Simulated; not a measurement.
# How long does CCSD(T) take for CH7AlS?

CH7AlS has 10 atoms, and is taken here as neutral and with spin multiplicity 1. A run at the CCSD(T)/def2-TZVPP level (213 basis functions) finished in 17 s, on 2 threads of an AMD EPYC 9R45 (Zen 5). Every run below took under a minute.

Neighbour distances include: Al–S 2.55 Å, Al–C 1.97 Å, S–H 1.34 Å, Al–H 1.60 Å. The geometry need not be a minimum. Single points, run with an electronic-structure code. Each one ran with 2 threads of an AMD EPYC 9R45 (Zen 5).

| Method | Basis | Energy (hartree) | Correlation energy (hartree) | HOMO–LUMO gap (eV) | Wall time | Notes |
| --- | --- | --- | --- | --- | --- | --- |
| LDA | def2-TZVPP (213 functions) | −680.10771 | – | – | 0.65 s |  |
| PBE-D4 | def2-TZVPP (213 functions) | −682.59487 | – | – | 0.95 s |  |
| B97M-V | def2-TZVPP (213 functions) | −682.81817 | – | – | 3.5 s |  |
| r²SCAN-D4 | def2-TZVPP (213 functions) | −682.88725 | – | – | 1.6 s |  |
| HF | STO-3G (30 functions) | −673.65783 | – | – | 0.10 s |  |
| B3LYP-D4 | def2-TZVPP (213 functions) | −683.03231 | – | – | 1.1 s |  |
| PBE0-D4 | def2-TZVPP (213 functions) | −682.66415 | – | 6.94 | 1.2 s |  |
| ωB97M-V | def2-TZVPP (213 functions) | −682.88709 | – | – | 3.4 s |  |
| B2PLYP | def2-TZVPP (213 functions) | −682.67842 | – | – | 2.2 s | 11 frozen orbitals |
| MP2 | def2-QZVPP (407 functions) | −681.94879 | −0.50463 | – | 7.0 s | 11 frozen orbitals |
| RPA@PBE | def2-TZVPP (213 functions) | −682.25014 | −0.86583 | – | 1.9 s | 11 frozen orbitals |
| CCSD(T) | def2-TZVPP (213 functions) | −681.96781 | −0.54446 | – | 17 s | 11 frozen orbitals |

On like hardware and at like settings, B2PLYP/def2-TZVPP took about 0.64 times as long as B97M-V/def2-TZVPP, RPA@PBE/def2-TZVPP about 0.54 times and CCSD(T)/def2-TZVPP about 4.8 times. A ratio under one can come from fewer iterations or a quieter host. No ratio to B97M-V/def2-TZVPP is drawn for MP2/def2-QZVPP, since the runs differ in settings.

The CCSD(T)/def2-TZVPP run was launched with `dft run in.yaml --threads 2 --pin off --events-out ev --progress --plain --max-ram 4352MiB`.

Each time is the wall time of a single run on a shared host, where other jobs can slow it. The times of the program are those of a development build of December 2026. Unless noted, its times include a search for a lower state from other starts. The results hold for the settings shown, and need not be converged.
